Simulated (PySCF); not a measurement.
# C4H6BCl at 5 levels of theory: results, times and hardware

C4H6BCl (SMILES BC(C#C)CCl) has 12 atoms, and is taken here as neutral and with spin multiplicity 1. An NMR calculation at the B3LYP/pcSseg-1 level (139 basis functions) took 16 s in PySCF, on 1 thread of an Arm Neoverse N1. Every run below took under a minute.

Neighbour distances include: C–Cl 1.79 Å, C–C 1.22 to 1.52 Å, B–C 1.58 Å, C–H 1.07 to 1.10 Å. NMR calculations, run with PySCF 2.14.0 (with in-house routines). Settings: pcSseg-1 (139 functions); density fitting. Hardware for each run: 1 thread of an Arm Neoverse N1.

| Method | Mean C shielding (ppm) | Mean H shielding (ppm) | HOMO–LUMO gap (eV) | Wall time |
| --- | --- | --- | --- | --- |
| BLYP | 112.1 | 27.58 | 4.82 | 23 s |
| PBE | 116.3 | 27.33 | 4.76 | 24 s |
| B3LYP | 116.3 | 27.65 | 6.59 | 16 s |
| CAM-B3LYP | 119.0 | 27.59 | 9.46 | 22 s |
| PBE0 | 121.2 | 27.47 | 6.99 | 16 s |

At the same numerical settings on the same kind of machine, PBE0 took about 0.66 times as long as PBE. A ratio under one can come from fewer iterations or a quieter host.

Times are wall-clock times, each measured once on a shared host, where other jobs can slow it. Results belong to these settings; their convergence is not shown here.
